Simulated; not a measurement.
# C2H7NOSi: results and run times by method

C2H7NOSi (SMILES OC1C[SiH2]N1) has 12 atoms, and is taken here as neutral and with spin multiplicity 1. A run at the CCSD(T)/def2-TZVPP level (264 basis functions) finished in 3.9 min, on 4 threads of an Arm Neoverse V1.

Neighbour distances include: Si–N 1.72 Å, Si–C 1.88 Å, C–O 1.41 Å, C–N 1.45 Å. Single points, run with an electronic-structure code. Each one ran with 4 threads of an Arm Neoverse V1.

| Method | Basis | Energy (hartree) | Correlation energy (hartree) | HOMO–LUMO gap (eV) | Dipole (D) | Wall time | Notes |
| --- | --- | --- | --- | --- | --- | --- | --- |
| LDA | def2-TZVPP (264 functions) | −497.09879 | – | 4.96 | – | 1.6 s |  |
| BLYP-D4 | def2-TZVPP (264 functions) | −499.92573 | – | 5.03 | – | 2.6 s |  |
| B97M-V | def2-TZVPP (264 functions) | −499.88228 | – | 5.61 | – | 13 s |  |
| r²SCAN-D4 | def2-TZVPP (264 functions) | −499.84624 | – | 5.71 | 1.91 | 6.5 s | also forces |
| HSE06-D4 | def2-TZVPP (264 functions) | −499.61631 | – | 6.45 | – | 4.5 s |  |
| LC-ωPBE | def2-TZVPP (264 functions) | −499.77348 | – | 12.11 | – | 3.3 s |  |
| PBE0-D4 | def2-TZVPP (264 functions) | −499.63444 | – | 7.23 | – | 3.6 s |  |
| B2PLYP | def2-TZVPP (264 functions) | −499.69946 | – | – | – | 11 s | 9 frozen orbitals |
| MP2 | def2-QZVPP (508 functions) | −499.14190 | −0.97306 | – | – | 33 s | 9 frozen orbitals |
| RPA@PBE | def2-TZVPP (264 functions) | −499.57032 | −1.47940 | – | – | 7.0 s | 9 frozen orbitals |
| CCSD(T) | def2-TZVPP (264 functions) | −499.13350 | −0.98377 | – | – | 3.9 min | 9 frozen orbitals |

At the same numerical settings on the same kind of machine, B2PLYP/def2-TZVPP took about 6.9 times as long as LDA/def2-TZVPP, RPA@PBE/def2-TZVPP about 4.4 times and CCSD(T)/def2-TZVPP about 150 times. No ratio to LDA/def2-TZVPP is drawn for r²SCAN-D4/def2-TZVPP or MP2/def2-QZVPP, since the runs differ in settings.

The CCSD(T)/def2-TZVPP run was launched with `dft run in.yaml --threads 4 --pin off --events-out ev --progress --plain --max-ram 10444MiB`.

Each time is the wall time of a single run on a shared host, where other jobs can slow it. The program was a development build of December 2026, and later builds may differ in speed. Unless noted, its times include a search for a lower state from other starts. Results belong to these settings; their convergence is not shown here.
